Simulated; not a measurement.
# Timings for C4Cl6O4RuSi2: PBE, B3LYP and more

C4Cl6O4RuSi2 has 17 atoms, and is taken here as neutral and with spin multiplicity 3, which need not be its ground state. A run at the B3LYP-D4/def2-TZVP level (584 basis functions) needed 17 s, on one NVIDIA H100 GPU and 2 threads of an AMD EPYC 7R13 (Zen 3), building on an earlier run.

Neighbour distances: Ru–Si 2.43 Å, Ru–C 1.93 to 2.26 Å, Si–Cl 2.06 to 2.08 Å, C–O 1.14 to 1.16 Å. Single points, run with an electronic-structure code. Settings: unrestricted; no search from other starts.

| Method | Basis | Energy (hartree) | Wall time | Hardware | Notes |
| --- | --- | --- | --- | --- | --- |
| LDA | def2-TZVP (584 functions) | −3874.30869 | 18 s | 1 × NVIDIA H100 + 2 threads, AMD EPYC 7R13 (Zen 3) | density fitting; core potential; started from an earlier run |
| PBE-D4 | def2-TZVP (584 functions) | −3887.30758 | 13 s | 1 × NVIDIA H100 + 2 threads, AMD EPYC 7R13 (Zen 3) | density fitting; core potential; started from an earlier run |
| r²SCAN-D4 | def2-TZVP (584 functions) | −3888.73746 | 24 s | 1 × NVIDIA H100 + 2 threads, AMD EPYC 7R13 (Zen 3) | density fitting; core potential; started from an earlier run |
| HF | STO-3G (139 functions) | −8141.74486 | 34 s | 2 threads, AMD EPYC 7R13 (Zen 3) |  |
| B3LYP-D4 | def2-TZVP (584 functions) | −3889.29946 | 17 s | 1 × NVIDIA H100 + 2 threads, AMD EPYC 7R13 (Zen 3) | density fitting; core potential; started from an earlier run |
| PBE0-D4 | def2-TZVP (584 functions) | −3887.48145 | 12 s | 1 × NVIDIA H100 + 2 threads, AMD EPYC 7R13 (Zen 3) | density fitting; core potential; started from an earlier run |
| ωB97M-V | def2-TZVP (584 functions) | −3888.76147 | 27 s | 1 × NVIDIA H100 + 2 threads, AMD EPYC 7R13 (Zen 3) | density fitting; core potential; started from an earlier run |

No ratio to PBE-D4/def2-TZVP is drawn for the higher levels, because of a start from an earlier run. A busy host probably lengthened the run of LDA/def2-TZVP.

The B3LYP-D4/def2-TZVP run was launched with `dft run in.yaml --threads 2 --pin off --events-out ev --progress --plain --max-ram 32768MiB --backend cuda --devices 0, --max-vram 18GiB`.

Times are wall-clock times, each measured once on a shared host, where other jobs can slow it. Other jobs may have used the GPU too. The times of the program are those of a development build of December 2026. The results hold for the settings shown, and need not be converged.
